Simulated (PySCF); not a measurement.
# C6H10OS at 2 levels of theory: results, times and hardware

C6H10OS (SMILES COCC1=CCCS1) has 18 atoms, and is taken here as neutral and with spin multiplicity 1. An NMR calculation at the PBE0/pcSseg-1 level (193 basis functions) needed 47 s in PySCF, on 1 thread of an Arm Neoverse V1. Every run below took under a minute.

Neighbour distances: C–S 1.76 to 1.84 Å, C–O 1.41 Å, C–C 1.33 to 1.53 Å, C–H 1.08 to 1.10 Å. NMR calculations, computed with PySCF 2.14.0 (with in-house routines). Settings: pcSseg-1 (193 functions); density fitting. Each run used 1 thread of an Arm Neoverse V1.
- B97-2: 23 s; mean C shielding 108.0 ppm, mean H shielding 28.13 ppm, HOMO–LUMO gap 5.84 eV
- PBE0 (also field gradients and fields on a grid): 47 s; mean C shielding 107.8 ppm, mean H shielding 28.01 ppm, HOMO–LUMO gap 6.11 eV

No cost ratio is given, since the runs differ in settings.

Each time is the wall time of a single run on a shared host, where other jobs can slow it. Results belong to these settings; their convergence is not shown here.
